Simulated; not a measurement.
What PBE and CCSD(T) cost for CH5OSi

CH5OSi (SMILES C[SiH-]O) has 8 atoms, and is taken here with a charge of −1 and with spin multiplicity 1. A run at the CCSD(T)/def2-TZVPPD level (210 basis functions) needed 54 s, on 2 threads of an Arm Neoverse V2. Every run below took under a minute.

Neighbour distances include: Si–O 1.76 Å, Si–C 1.94 Å, Si–H 1.55 Å, O–H 0.96 Å. Single points, computed with an electronic-structure code. Settings: def2-TZVPPD (210 functions). Each one ran with 2 threads of an Arm Neoverse V2.

Method     Energy (hartree)  Correlation energy (hartree)  HOMO–LUMO gap (eV)  Wall time  Notes
PBE-D4     −405.64220        –                             –                   2.2 s
r²SCAN-D4  −405.83458        –                             –                   4.6 s
B3LYP-D4   −405.96494        –                             –                   3.2 s
PBE0-D4    −405.67386        –                             3.60                3.0 s
ωB97M-V    −405.85299        –                             –                   9.5 s
CCSD(T)    −405.26394        −0.62305                      –                   54 s       7 frozen orbitals

On like hardware and at like settings, r²SCAN-D4 took about 2.1 times as long as PBE-D4, ωB97M-V about 4.4 times and CCSD(T) about 25 times. The highest filled level lies above zero in at least one run, where the extra charge is then held only by the finite basis.

The CCSD(T) run was launched with:
    dft run in.yaml --threads 2 --pin off --events-out ev --progress --plain --max-ram 4352MiB

Each time is the wall time of a single run on a host shared with other jobs, which makes it rough. The times of the program are those of a development build of December 2026. Unless noted, its times include a search for a lower state from other starts. The results hold for the settings shown, and need not be converged.
